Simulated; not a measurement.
# Timings for Pb2O3: PBE, HSE06 and more

The system is a crystal of composition Pb2O3. A run at the HSE06 level (5 atoms, 4×4×4 k mesh) needed 12 s, on 4 threads of an Arm Neoverse V2.

Cell: 5 atoms, space group Pm-3m, edges of 4.235 Å, angles of 90°, 15.20 Å³ per atom. Single points with forces and stress, run with an electronic-structure code. Settings: no spin polarisation.

| Method | Basis | k mesh | Gap (eV) | Pressure (GPa) | Wall time | Hardware | Notes |
| --- | --- | --- | --- | --- | --- | --- | --- |
| PBE | PAW, 420 eV | 6×6×6 | none | 4.9 | 1.9 s | 2 threads, AMD EPYC 7R13 (Zen 3) | also bands on a path and fields on a grid |
| PBEsol | PAW, 420 eV | 4×4×4 | none | −0.3 | 0.76 s | 4 threads, Arm Neoverse V2 | also fields on a grid |
| r²SCAN | PAW, 500 eV | 6×6×6 | none | 0.0 | 2.6 s | 2 threads, AMD EPYC 7R13 (Zen 3) | also bands on a path |
| HSE06 | PAW, 420 eV | 4×4×4 | none | −1.1 | 12 s | 4 threads, Arm Neoverse V2 | also fields on a grid |

No ratio to PBE is drawn for r²SCAN or HSE06, since the runs differ in hardware or settings.

Starting cell: 5 atoms, space group Pm-3m, edges of 4.293 Å, angles of 90°, 15.82 Å³ per atom. Relaxation of cell and atoms, computed with an electronic-structure code. Settings: plane waves to 500 eV with PAW; a 6×6×6 k mesh; no spin polarisation. r²SCAN took 8.7 s on 2 threads of an AMD EPYC 7R13 (Zen 3). Result: relaxed volume 15.20 Å³/atom, no gap.

The HSE06 run was launched with `dft run input.yaml --threads 4 --pin off --max-ram 4608MiB --backend cpu --events-out ev --progress --plain --runs-dir out`.

Times are wall-clock times, each measured once on a host shared with other jobs, which makes it rough. The times of the program are those of a development build of December 2026. Results belong to these settings; their convergence is not shown here.
